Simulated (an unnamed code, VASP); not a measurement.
# Timings for InGa5P6: PBEsol, HSE06 and more

The system is an interface cell of composition InGa5P6. A run at the HSE06 level (12 atoms, 4×3×1 k mesh) needed 39 s in the unnamed code, on 7 threads of an Arm Neoverse V2.

Cell: 12 atoms, edges of 3.846, 5.438 and 11.800 Å, angles of 90°. Single points with forces, populations and analysis of states, computed with the unnamed code. Settings: a 4×3×1 k mesh; no spin polarisation. Each run used 7 threads of an Arm Neoverse V2.

| Method | Basis | Gap (eV) | Largest force (eV/Å) | Wall time |
| --- | --- | --- | --- | --- |
| r²SCAN | PAW, 500 eV | 1.52 | 0.077 | 4.3 s |
| HSE06 | PAW, 420 eV | 1.95 | 0.080 | 39 s |

No ratio is drawn from the two times, since the runs differ in settings.

The cell is the same as above. Single points with forces and stress, run with VASP 6.6.1. Settings: no spin polarisation. Each one ran with 1 MPI rank on an Intel Xeon Platinum 8259CL (Cascade Lake).

| Method | Basis | k mesh | Gap (eV) | Largest force (eV/Å) | Notes |
| --- | --- | --- | --- | --- | --- |
| PBEsol | PAW (Ga_d, In_d, P), 400 eV | 6×4×2 | 1.15 | 0.009 |  |
| r²SCAN | PAW (Ga_d, In_d, P), 440 eV | 4×3×1 | 1.52 | 0.070 | also fields on a grid |

The HSE06 run was launched with `dft run in.yaml --threads 7 --pin off --max-ram 13300MiB --runs-dir r --events-out ev --progress --plain`.

Each time is the wall time of a single run on a host shared with other jobs, which makes it rough. The unnamed code was a development build of December 2026, and later builds may differ in speed. Gaps lie between the cell's highest filled and lowest empty level on the k mesh. The results hold for the settings shown, and need not be converged.
